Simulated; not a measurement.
# How long does CCSD(T) take for C7B2?

C7B2 has 9 atoms, and is taken here as neutral and with spin multiplicity 1. A run at the CCSD(T)/def2-SVP level (126 basis functions) finished in 11 s, on 4 threads of an Intel Xeon 6975P-C (Granite Rapids), building on an earlier run. Every run below took under a minute.

Neighbour distances: C–C 1.26 to 1.70 Å, B–C 1.49 to 1.86 Å. Single points, computed with an electronic-structure code. Settings: no search from other starts; started from an earlier run. Each run used 4 threads of an Intel Xeon 6975P-C (Granite Rapids).

| Method | Basis | Energy (hartree) | Correlation energy (hartree) | HOMO–LUMO gap (eV) | Dipole (D) | Wall time | Notes |
| --- | --- | --- | --- | --- | --- | --- | --- |
| PBE-D4 | def2-TZVP (279 functions) | −315.74002 | – | 2.18 | 1.15 | 2.3 s | also forces |
| r²SCAN-D4 | def2-TZVP (279 functions) | −315.94587 | – | 2.45 | – | 3.3 s |  |
| BHLYP-D4 | def2-TZVP (279 functions) | −315.92242 | – | 6.00 | – | 4.0 s |  |
| PBE0-D4 | def2-TZVP (279 functions) | −315.73258 | – | 4.08 | – | 2.5 s |  |
| PBE-QIDH | def2-TZVP (279 functions) | −315.65494 | – | – | – | 7.0 s | 9 frozen orbitals |
| CCSD(T) | def2-SVP (126 functions) | −314.85583 | −1.12577 | – | – | 11 s | 9 frozen orbitals |

No ratio to PBE-D4/def2-TZVP is drawn for the higher levels, since the runs differ in settings.

The CCSD(T)/def2-SVP run was launched with `dft run in.yaml --threads 4 --pin off --events-out ev --progress --plain --max-ram 4787MiB`.

Each time is the wall time of a single run on a shared host, where other jobs can slow it. The times of the program are those of a development build of December 2026. Results belong to these settings; their convergence is not shown here.
